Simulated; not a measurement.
# BHSeO at 2 levels of theory: results, times and hardware

BHSeO (SMILES O=B[SeH]) has 4 atoms, and is taken here as neutral and with spin multiplicity 3, which need not be its ground state. A run at the PBE0/def2-TZVPD level (143 basis functions) took 5.7 s, on 2 threads of an Arm Neoverse V1. Every run below took under ten seconds.

Neighbour distances: B–Se 1.91 Å, B–O 1.20 Å, Se–H 1.47 Å. Single point, run with an electronic-structure code. Settings: def2-TZVPD (143 functions); unrestricted. PBE0 took 5.7 s on 2 threads of an Arm Neoverse V1. Result: energy −2501.74674 hartree.

Another geometry was used too. Neighbour distances: B–Se 1.88 Å, B–O 1.19 Å, Se–H 1.44 Å. Single point, run with an electronic-structure code. Settings: def2-SVP (65 functions); unrestricted; no search from other starts. r²SCAN-D4 took 1.6 s on 2 threads of an Arm Neoverse V1. Result: energy −2501.67018 hartree.

The PBE0/def2-TZVPD run was launched with `dft run input.yaml --threads 2 --pin off --max-ram 4350MiB --events-out events.jsonl --progress --plain --runs-dir runs`.

Times are wall-clock times, each measured once on a shared host, where other jobs can slow it. The times of the program are those of a development build of December 2026. Unless noted, its times include a search for a lower state from other starts. The results hold for the settings shown, and need not be converged.
